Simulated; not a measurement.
# The cost of calculations on B8N

B8N has 9 atoms, and is taken here with a charge of +1 and with spin multiplicity 1. A run at the CCSD(T)/def2-TZVPP level (279 basis functions) needed 7.1 min, on 4 threads of an Intel Xeon Platinum 8488C (Sapphire Rapids), building on an earlier run.

Neighbour distances: B–N 1.33 Å, B–B 1.58 to 1.95 Å. Single points, run with an electronic-structure code. Settings: no search from other starts.

| Method | Basis | Energy (hartree) | Correlation energy (hartree) | HOMO–LUMO gap (eV) | Wall time | Hardware | Notes |
| --- | --- | --- | --- | --- | --- | --- | --- |
| PBE-D4 | def2-TZVP (279 functions) | −252.80311 | – | 0.60 | 2.5 s | 4 threads, Intel Xeon Platinum 8488C (Sapphire Rapids) | started from an earlier run |
| r²SCAN-D4 | def2-TZVP (279 functions) | −253.00926 | – | 0.89 | 5.0 s | 4 threads, Arm Neoverse V2 | started from an earlier run |
| HF | 6-31G (81 functions) | −251.31245 | – | 7.56 | 0.45 s | 4 threads, Intel Xeon Platinum 8488C (Sapphire Rapids) |  |
| CAM-B3LYP-D4 | def2-TZVP (279 functions) | −252.97412 | – | 4.57 | 4.7 s | 4 threads, Intel Xeon Platinum 8488C (Sapphire Rapids) | started from an earlier run |
| PBE0-D4 | def2-TZVP (279 functions) | −252.82751 | – | 2.33 | 4.4 s | 4 threads, Intel Xeon Platinum 8488C (Sapphire Rapids) | started from an earlier run |
| ωB97X-V | def2-TZVP (279 functions) | −253.08221 | – | 6.41 | 8.0 s | 4 threads, Intel Xeon Platinum 8488C (Sapphire Rapids) | started from an earlier run |
| MP2 | def2-TZVP (279 functions) | −252.40868 | −0.88980 | – | 3.8 s | 4 threads, Intel Xeon Platinum 8488C (Sapphire Rapids) | 9 frozen orbitals; started from an earlier run |
| RPA@PBE | def2-TZVP (279 functions) | −252.90125 | −1.45720 | – | 5.5 s | 4 threads, Intel Xeon Platinum 8488C (Sapphire Rapids) | 9 frozen orbitals; started from an earlier run |
| CCSD(T) | def2-TZVPP (279 functions) | −252.49229 | −0.97342 | – | 7.1 min | 4 threads, Intel Xeon Platinum 8488C (Sapphire Rapids) | 9 frozen orbitals; started from an earlier run |

No ratio to PBE-D4/def2-TZVP is drawn for the higher levels, because of different hardware or settings or a start from an earlier run.

The CCSD(T)/def2-TZVPP run was launched with `dft run in.yaml --threads 4 --pin off --events-out ev --progress --plain --max-ram 4787MiB`.

Each time is the wall time of a single run on a shared host, where other jobs can slow it. The times of the program are those of a development build of December 2026. The results hold for the settings shown, and need not be converged.
